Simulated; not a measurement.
# What r²SCAN and HSE06 cost for Ga47AlN47

The system is a supercell of composition Ga47AlN47 with a charge of +3 per cell. A run at the HSE06 level (95 atoms, 1×1×1 shifted k mesh) took 30 s, on one NVIDIA H100 GPU and 4 threads of an AMD EPYC 7R13 (Zen 3). Every run below took under a minute.

Cell: 95 atoms, edges of 11.150, 11.150 and 10.487 Å, angles of 90°, 90° and 120°, 11.88 Å³ per atom. Single points with forces, computed with an electronic-structure code. Settings: a 1×1×1 shifted k mesh; no spin polarisation. Each run used one NVIDIA H100 GPU and 4 threads of an AMD EPYC 7R13 (Zen 3).
- r²SCAN (plane waves to 500 eV with PAW (an earlier set)): 3.6 s; gap 1.83 eV, largest force 0.183 eV/Å
- HSE06 (plane waves to 420 eV with PAW (an earlier set)): 30 s; gap 2.54 eV, largest force 0.325 eV/Å

No ratio is drawn from the two times, since the runs differ in settings.

Times are wall-clock times, each measured once on a host shared with other jobs, which makes it rough. Other jobs may have used the GPU too. The times of the program are those of a development build of December 2026. Gaps lie between the cell's highest filled and lowest empty level on the k mesh. Results belong to these settings; their convergence is not shown here.
